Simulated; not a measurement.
# C8H17CuOS: results and run times by method

C8H17CuOS has 28 atoms, and is taken here with a charge of −1 and with spin multiplicity 2. A run at the PBE0-D4/def2-TZVP level (463 basis functions) needed 5.5 s, on one NVIDIA H100 GPU and 2 threads of an AMD EPYC 7R13 (Zen 3), building on an earlier run.

Neighbour distances include: Cu–S 2.26 Å, Cu–O 1.89 Å, Cu–C 1.99 Å, C–S 1.83 Å. Single points, run with an electronic-structure code. Settings: def2-TZVP (463 functions); unrestricted; no search from other starts; density fitting; started from an earlier run. Hardware for each run: one NVIDIA H100 GPU and 2 threads of an AMD EPYC 7R13 (Zen 3).

| Method | Energy (hartree) | Wall time |
| --- | --- | --- |
| PBE-D4 | −2428.36180 | 3.6 s |
| PBE0-D4 | −2428.42845 | 5.5 s |

No ratio is drawn from the two times, because of a start from an earlier run. The highest filled level lies above zero in at least one run, where the extra charge is then held only by the finite basis.

The PBE0-D4 run was launched with `dft run in.yaml --threads 2 --pin off --events-out ev --progress --plain --max-ram 22528MiB --backend cuda --devices 0, --max-vram 18GiB`.

Times are wall-clock times, each measured once on a host shared with other jobs, which makes it rough. Other jobs may have used the GPU too. The program was a development build of December 2026, and later builds may differ in speed. Results belong to these settings; their convergence is not shown here.
